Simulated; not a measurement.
# What PBE and CCSD(T) cost for C3H4Si

C3H4Si has 8 atoms, and is taken here as neutral and with spin multiplicity 1. A run at the CCSD(T)/def2-TZVPP level (191 basis functions) finished in 44 s, on 2 threads of an Arm Neoverse V2.

Neighbour distances: Si–C 2.01 to 2.10 Å, C–C 1.27 to 1.40 Å, Si–H 1.53 Å, C–H 1.07 to 1.09 Å. Single points, computed with an electronic-structure code. Settings: def2-TZVPP (191 functions). Hardware for each run: 2 threads of an Arm Neoverse V2.

| Method | Energy (hartree) | Correlation energy (hartree) | HOMO–LUMO gap (eV) | Wall time | Notes |
| --- | --- | --- | --- | --- | --- |
| PBE-D4 | −405.85831 | – | – | 1.8 s |  |
| r²SCAN-D4 | −406.05657 | – | – | 4.2 s |  |
| B3LYP-D4 | −406.18604 | – | – | 2.4 s |  |
| PBE0-D4 | −405.89071 | – | 4.81 | 2.5 s |  |
| ωB97M-V | −406.08041 | – | – | 8.0 s |  |
| CCSD(T) | −405.44388 | −0.65695 | – | 44 s | 8 frozen orbitals |

With matching settings and hardware, r²SCAN-D4 took about 2.3 times as long as PBE-D4, ωB97M-V about 4.5 times and CCSD(T) about 24 times.

The CCSD(T) run was launched with `dft run in.yaml --threads 2 --pin off --events-out ev --progress --plain --max-ram 4352MiB`.

Times are wall-clock times, each measured once on a host shared with other jobs, which makes it rough. The program was a development build of December 2026, and later builds may differ in speed. Unless noted, its times include a search for a lower state from other starts. The results hold for the settings shown, and need not be converged.
